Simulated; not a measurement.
# How long does PBE0 take for AlPH3F3?

AlPH3F3 has 8 atoms, and is taken here with a charge of −1 and with spin multiplicity 2. A run at the PBE0-D4/def2-TZVPD level (233 basis functions) needed 26 s, on 4 threads of an Intel Xeon at 2.5 GHz, building on an earlier run. Every run below took under a minute.

Neighbour distances: Al–P 2.51 Å, P–F 1.58 Å, Al–H 1.60 Å. Single points, run with an electronic-structure code. Settings: def2-TZVPD (233 functions); unrestricted; no search from other starts; started from an earlier run. Each run used 4 threads of an Intel Xeon at 2.5 GHz.

| Method | Energy (hartree) | Wall time |
| --- | --- | --- |
| PBE-D4 | −884.77222 | 16 s |
| r²SCAN-D4 | −885.17068 | 28 s |
| PBE0-D4 | −884.81367 | 26 s |

No ratio to PBE-D4 is drawn for r²SCAN-D4 or PBE0-D4, because of a start from an earlier run. The highest filled level lies above zero in at least one run, where the extra charge is then held only by the finite basis.

The PBE0-D4 run was launched with `dft run in.yaml --threads 4 --pin off --events-out ev --progress --plain --max-ram 3916MiB`.

Each time is the wall time of a single run on a host shared with other jobs, which makes it rough. The times of the program are those of a development build of December 2026. Results belong to these settings; their convergence is not shown here.
